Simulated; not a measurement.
# C4H6F4: results and run times by method

C4H6F4 (SMILES CC(C)(F)C(F)(F)F) has 14 atoms, and is taken here as neutral and with spin multiplicity 1. A run at the CCSD(T)/def2-SVP level (142 basis functions) finished in 1.9 min, on 2 threads of an Intel Xeon at 2.5 GHz (Skylake/Cascade Lake). Every run below took under five minutes.

Neighbour distances: C–F 1.33 to 1.38 Å, C–C 1.51 to 1.53 Å, C–H 1.10 Å. Single points, run with an electronic-structure code. Each run used 2 threads of an Intel Xeon at 2.5 GHz (Skylake/Cascade Lake).

| Method | Basis | Energy (hartree) | Correlation energy (hartree) | HOMO–LUMO gap (eV) | Dipole (D) | Wall time | Notes |
| --- | --- | --- | --- | --- | --- | --- | --- |
| PBE0 | def2-SVPD (220 functions) | −554.48721 | – | 10.57 | 2.61 | 21 s | also forces |
| MP2 | def2-TZVPP (332 functions) | −554.64536 | −1.66519 | – | – | 32 s | 8 frozen orbitals |
| CCSD(T) | def2-SVP (142 functions) | −553.67767 | −1.36809 | – | – | 1.9 min | 8 frozen orbitals |

No ratio to PBE0/def2-SVPD is drawn for MP2/def2-TZVPP or CCSD(T)/def2-SVP, since the runs differ in settings.

Another geometry was used too. Neighbour distances: C–F 1.34 to 1.39 Å, C–C 1.52 to 1.54 Å, C–H 1.09 Å. Single point, computed with an electronic-structure code. Settings: def2-SVP (142 functions); no search from other starts. r²SCAN-D4 took 5.4 s on 2 threads of an Intel Xeon at 2.5 GHz (Skylake/Cascade Lake). Result: energy −554.75140 hartree, HOMO–LUMO gap 9.82 eV.

The CCSD(T)/def2-SVP run was launched with `dft run input.yaml --threads 2 --pin off --max-ram 5220MiB --events-out events.jsonl --progress --plain --runs-dir runs`.

Times are wall-clock times, each measured once on a host shared with other jobs, which makes it rough. The program was a development build of December 2026, and later builds may differ in speed. Unless noted, its times include a search for a lower state from other starts. The results hold for the settings shown, and need not be converged.
